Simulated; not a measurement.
CH5BClNSi: results and run times by method

CH5BClNSi (SMILES Cl[SiH2]B1CN1) has 10 atoms, and is taken here as neutral and with spin multiplicity 1. A run at the CCSD(T)/def2-TZVPP level (247 basis functions) took 1.9 min, on 4 threads of an Arm Neoverse V1.

Neighbour distances include: Si–Cl 2.07 Å, B–Si 1.98 Å, C–N 1.46 Å, B–N 1.34 Å. Single points, run with an electronic-structure code. Each run used 4 threads of an Arm Neoverse V1.

Method     Basis                       Energy (hartree)  Correlation energy (hartree)  HOMO–LUMO gap (eV)  Dipole (D)  Wall time  Notes
PBE-D4     def2-TZVPP (247 functions)  −870.00566        –                             4.70                2.76        2.5 s      also forces
r²SCAN-D4  def2-TZVPP (247 functions)  −870.37015        –                             5.16                2.75        4.6 s      also forces
B3LYP-D4   def2-TZVPP (247 functions)  −870.55371        –                             6.44                2.70        4.9 s      also forces
PBE0-D4    def2-TZVPP (247 functions)  −870.08478        –                             6.83                –           3.1 s
ωB97X-V    def2-TZVPP (247 functions)  −870.35086        –                             11.32               –           8.0 s
B2PLYP     def2-TZVPP (247 functions)  −870.13989        –                             –                   –           5.5 s      13 frozen orbitals
MP2        def2-QZVPP (461 functions)  −869.29703        −0.83623                      –                   –           20 s       13 frozen orbitals
CCSD(T)    def2-TZVPP (247 functions)  −869.29608        −0.86245                      –                   –           1.9 min    13 frozen orbitals

At the same numerical settings on the same kind of machine, r²SCAN-D4/def2-TZVPP took about 1.8 times as long as PBE-D4/def2-TZVPP, and B3LYP-D4/def2-TZVPP about 1.9 times. No ratio to PBE-D4/def2-TZVPP is drawn for the other higher levels, since the runs differ in settings.

Neighbour distances at the start include: Si–Cl 2.10 Å, B–Si 1.99 Å, C–N 1.47 Å, B–N 1.36 Å. Geometry optimisations, run with an electronic-structure code.

Method     Basis                      Energy (hartree)  Dipole (D)  Wall time  Hardware
r²SCAN-D4  def2-SVP (103 functions)   −869.97617        3.06        58 s       1 thread, Arm Neoverse V1
PBE0-D4    def2-TZVP (197 functions)  −870.08295        2.76        24 s       4 threads, Arm Neoverse V1

No cost ratio is given, since the runs differ in hardware and settings.

The CCSD(T)/def2-TZVPP run was launched with:
    dft run in.yaml --threads 4 --pin off --events-out ev --progress --plain --max-ram 10444MiB

Times are wall-clock times, each measured once on a host shared with other jobs, which makes it rough. The program was a development build of December 2026, and later builds may differ in speed. Unless noted, its times include a search for a lower state from other starts. Results belong to these settings; their convergence is not shown here.
